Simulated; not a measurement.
# Al2H5S at 6 levels of theory: results, times and hardware

Al2H5S has 8 atoms, and is taken here with a charge of +1 and with spin multiplicity 1. A run at the CCSD(T)/def2-TZVPP level (196 basis functions) took 9.5 s, on 2 threads of an AMD EPYC 9R45 (Zen 5). Every run below took under ten seconds.

Neighbour distances: Al–S 2.76 Å, S–H 1.35 Å, Al–H 1.56 to 1.67 Å. No bond of normal length joins AlH3 and AlH2S, which come within 2.01 Å. Single points, computed with an electronic-structure code. Settings: def2-TZVPP (196 functions). Hardware for each run: 2 threads of an AMD EPYC 9R45 (Zen 5).
- PBE-D4: 0.80 s; energy −885.35237 hartree
- r²SCAN-D4: 1.5 s; energy −885.70929 hartree
- B3LYP-D4: 1.1 s; energy −885.88683 hartree
- PBE0-D4: 1.1 s; energy −885.43131 hartree, HOMO–LUMO gap 4.77 eV
- ωB97M-V: 3.2 s; energy −885.73501 hartree
- CCSD(T) (15 frozen orbitals): 9.5 s; energy −884.45069 hartree, correlation energy −0.39866 hartree

With matching settings and hardware, ωB97M-V took about 2.2 times as long as r²SCAN-D4, and CCSD(T) about 6.3 times.

The CCSD(T) run was launched with `dft run in.yaml --threads 2 --pin off --events-out ev --progress --plain --max-ram 4352MiB`.

Times are wall-clock times, each measured once on a shared host, where other jobs can slow it. The program was a development build of December 2026, and later builds may differ in speed. Unless noted, its times include a search for a lower state from other starts. The results hold for the settings shown, and need not be converged.
